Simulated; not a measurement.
# How long does PBE0 take for C3H5Sn?

C3H5Sn (SMILES C=C[CH]=[SnH-]) has 9 atoms, and is taken here with a charge of −1 and with spin multiplicity 3, which need not be its ground state. A run at the PBE0/def2-TZVPD level (212 basis functions) needed 8.7 s, on 2 threads of an Intel Xeon Platinum 8375C (Ice Lake). Every run below took under ten seconds.

Neighbour distances: Sn–C 2.08 Å, C–C 1.37 to 1.43 Å, Sn–H 1.81 Å, C–H 1.09 to 1.10 Å. Single point, run with an electronic-structure code. Settings: def2-TZVPD (212 functions); unrestricted; core potential. PBE0 took 8.7 s on 2 threads of an Intel Xeon Platinum 8375C (Ice Lake). Result: energy −331.45665 hartree.

Another geometry was used too. Neighbour distances: Sn–C 2.07 Å, C–C 1.35 to 1.41 Å, Sn–H 1.86 Å, C–H 1.08 to 1.10 Å. Single point, computed with an electronic-structure code. Settings: def2-SVPD (132 functions); unrestricted; no search from other starts; core potential. r²SCAN-D4 took 5.4 s on 2 threads of an Intel Xeon Platinum 8375C (Ice Lake). Result: energy −331.47354 hartree.

The PBE0/def2-TZVPD run was launched with `dft run input.yaml --threads 2 --pin off --max-ram 4350MiB --events-out events.jsonl --progress --plain --runs-dir runs`.

Each time is the wall time of a single run on a host shared with other jobs, which makes it rough. The program was a development build of December 2026, and later builds may differ in speed. Unless noted, its times include a search for a lower state from other starts. The results hold for the settings shown, and need not be converged.
